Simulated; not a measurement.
# Timings for C9H5FeNO4: LDA, CCSD(T) and more

C9H5FeNO4 (SMILES [O+]#[C][Fe-5]([C]#[O+])([C]#[O+])([C]#[O+])[n+]1ccccc1) has 20 atoms, and is taken here as neutral and with spin multiplicity 1. A run at the CCSD(T)/def2-TZVPP level (568 basis functions) needed 2.0 min, on one NVIDIA H100 GPU and 11 threads of an AMD EPYC 7R13 (Zen 3).

Neighbour distances include: Fe–N 2.05 Å, Fe–C 1.76 to 1.80 Å, C–O 1.14 to 1.15 Å, C–N 1.34 Å. Single points, computed with an electronic-structure code. Each one ran with one NVIDIA H100 GPU and 11 threads of an AMD EPYC 7R13 (Zen 3).

| Method | Basis | Energy (hartree) | Correlation energy (hartree) | HOMO–LUMO gap (eV) | Dipole (D) | Wall time | Notes |
| --- | --- | --- | --- | --- | --- | --- | --- |
| LDA | def2-TZVPP (568 functions) | −1957.63311 | – | 1.91 | – | 2.4 s |  |
| BLYP-D4 | def2-TZVPP (568 functions) | −1965.71908 | – | 1.86 | – | 2.3 s |  |
| B97M-V | def2-TZVPP (568 functions) | −1965.34522 | – | 2.11 | – | 3.4 s |  |
| r²SCAN-D4 | def2-TZVPP (568 functions) | −1965.35929 | – | 2.14 | 7.32 | 3.0 s | also forces |
| HSE06-D4 | def2-TZVPP (568 functions) | −1964.63583 | – | 3.20 | – | 2.9 s |  |
| PBE0-D4 | def2-TZVPP (568 functions) | −1964.67728 | – | 3.97 | – | 2.4 s |  |
| r²SCANh-D4 | def2-TZVPP (568 functions) | −1965.26601 | – | 2.94 | – | 2.8 s |  |
| B2PLYP | def2-TZVPP (568 functions) | −1965.10101 | – | – | – | 4.8 s | 19 frozen orbitals |
| MP2 | def2-QZVPP (1048 functions) | −1963.86910 | −3.67668 | – | – | 13 s | 19 frozen orbitals |
| RPA@PBE | def2-TZVPP (568 functions) | −1964.85547 | −4.98249 | – | – | 7.0 s | 19 frozen orbitals |
| CCSD(T) | def2-TZVPP (568 functions) | −1963.62590 | −3.48649 | – | – | 2.0 min | 19 frozen orbitals |

No ratio to LDA/def2-TZVPP is drawn for the higher levels, because of different settings or a GPU on a shared host. The T1 diagnostic reaches 0.045, so coupled cluster is less dependable here than usual.

The CCSD(T)/def2-TZVPP run was launched with `dft run in.yaml --threads 11 --pin off --events-out ev --progress --plain --max-ram 110592MiB --backend cuda --devices 0, --max-vram 75GiB`.

Each time is the wall time of a single run on a shared host, where other jobs can slow it. The program was a development build of December 2026, and later builds may differ in speed. Unless noted, its times include a search for a lower state from other starts. Results belong to these settings; their convergence is not shown here.
